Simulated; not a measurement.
# How long does B2PLYP take for C32H20MnN4?

C32H20MnN4 has 57 atoms, and is taken here as neutral and with spin multiplicity 6, which need not be its ground state. A run at the B2PLYP/def2-SVP level (635 basis functions) finished in 23 s, on one NVIDIA H100 GPU and 2 threads of an AMD EPYC 7R13 (Zen 3), building on an earlier run.

Neighbour distances: Mn–N 2.08 Å, C–N 1.37 Å, C–C 1.37 to 1.49 Å, C–H 1.09 Å. Single points, run with an electronic-structure code. Settings: unrestricted; no search from other starts. Each one ran with one NVIDIA H100 GPU and 2 threads of an AMD EPYC 7R13 (Zen 3).

| Method | Basis | Energy (hartree) | Wall time | Notes |
| --- | --- | --- | --- | --- |
| BLYP-D4 | def2-SVP (635 functions) | −2600.07614 | 12 s | density fitting; started from an earlier run |
| PBE-D4 | def2-SVP (635 functions) | −2598.50356 | 12 s | density fitting; started from an earlier run |
| r²SCAN-D4 | def2-SVP (635 functions) | −2599.62890 | 15 s | density fitting; started from an earlier run |
| HF | STO-3G (218 functions) | −2561.48305 | 4.4 s |  |
| B3LYP-D4 | def2-SVP (635 functions) | −2600.58658 | 8.5 s | density fitting; started from an earlier run |
| PBE0-D4 | def2-SVP (635 functions) | −2598.62308 | 11 s | density fitting; started from an earlier run |
| B2PLYP | def2-SVP (635 functions) | −2598.64426 | 23 s | 41 frozen orbitals; density fitting; started from an earlier run |

No ratio to PBE-D4/def2-SVP is drawn for the higher levels, because of a start from an earlier run. ⟨S²⟩ of the unrestricted determinant reaches 12.99, against 8.75 for a pure spin state.

The B2PLYP/def2-SVP run was launched with `dft run in.yaml --threads 2 --pin off --events-out ev --progress --plain --max-ram 20480MiB --backend cuda --devices 0, --max-vram 18GiB`.

Times are wall-clock times, each measured once on a host shared with other jobs, which makes it rough. Other jobs may have used the GPU too. The times of the program are those of a development build of December 2026. The results hold for the settings shown, and need not be converged.
